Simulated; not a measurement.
C6H3NOS: results and run times by method

C6H3NOS (SMILES N#Cc1cccsc1=O) has 12 atoms, and is taken here as neutral and with spin multiplicity 1. A run at the CCSD(T)/def2-SVP level (145 basis functions) took 32 s, on 4 threads of an Arm Neoverse V2.

Neighbour distances include: C–S 1.72 to 1.83 Å, C–O 1.20 Å, C–N 1.16 Å, C–C 1.36 to 1.47 Å. Single points, computed with an electronic-structure code. Hardware for each run: 4 threads of an Arm Neoverse V2.

Method   Basis                       Energy (hartree)  Correlation energy (hartree)  Wall time  Notes
MP2      def2-TZVPP (332 functions)  −757.41263        −1.50768                      10 s       13 frozen orbitals
CCSD(T)  def2-SVP (145 functions)    −756.67346        −1.31971                      32 s       13 frozen orbitals

No cost ratio is given, since the runs differ in settings.

Another geometry was used too. Neighbour distances include: C–S 1.71 to 1.83 Å, C–O 1.20 Å, C–N 1.15 Å, C–C 1.35 to 1.44 Å. Single point, computed with an electronic-structure code. Settings: def2-SVP (145 functions); no search from other starts. r²SCAN-D4 took 2.1 s on 4 threads of an Arm Neoverse V2. Result: energy −757.96190 hartree.

The CCSD(T)/def2-SVP run was launched with:
    dft run input.yaml --threads 4 --pin off --max-ram 7830MiB --events-out events.jsonl --progress --plain --runs-dir runs

Each time is the wall time of a single run on a shared host, where other jobs can slow it. The times of the program are those of a development build of December 2026. Unless noted, its times include a search for a lower state from other starts. Results belong to these settings; their convergence is not shown here.
